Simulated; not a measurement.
# Timings for ZrO2: PBE, CCSD(T) and more

ZrO2 has 3 atoms, and is taken here with a charge of −1 and with spin multiplicity 2. A run at the CCSD(T)/def2-TZVPPD level (136 basis functions) took 1.8 min, on 4 threads of an Arm Neoverse N1, building on an earlier run.

Neighbour distances: Zr–O 1.98 Å, O–O 1.48 Å. Single points, run with an electronic-structure code. Settings: unrestricted; no search from other starts; core potential; started from an earlier run. Hardware for each run: 4 threads of an Arm Neoverse N1.

| Method | Basis | Energy (hartree) | Correlation energy (hartree) | Wall time | Notes |
| --- | --- | --- | --- | --- | --- |
| PBE-D4 | def2-TZVPD (120 functions) | −197.38264 | – | 5.5 s | also forces |
| r²SCAN-D4 | def2-TZVPD (120 functions) | −197.45899 | – | 24 s |  |
| PBE0-D4 | def2-TZVPD (120 functions) | −197.33241 | – | 6.5 s |  |
| B2PLYP | def2-TZVPD (120 functions) | −197.31646 | – | 8.5 s | 2 frozen orbitals |
| CCSD(T) | def2-TZVPPD (136 functions) | −197.09022 | −0.84298 | 1.8 min | 2 frozen orbitals |

No ratio to PBE-D4/def2-TZVPD is drawn for the higher levels, since the runs differ in settings. The highest filled level lies above zero in at least one run, where the extra charge is then held only by the finite basis. ⟨S²⟩ of the unrestricted determinant reaches 1.44, against 0.75 for a pure spin state. The T1 diagnostic reaches 0.065, so coupled cluster is less dependable here than usual.

The CCSD(T)/def2-TZVPPD run was launched with `dft run in.yaml --threads 4 --pin off --events-out ev --progress --plain --max-ram 3916MiB`.

Times are wall-clock times, each measured once on a host shared with other jobs, which makes it rough. The program was a development build of December 2026, and later builds may differ in speed. The results hold for the settings shown, and need not be converged.
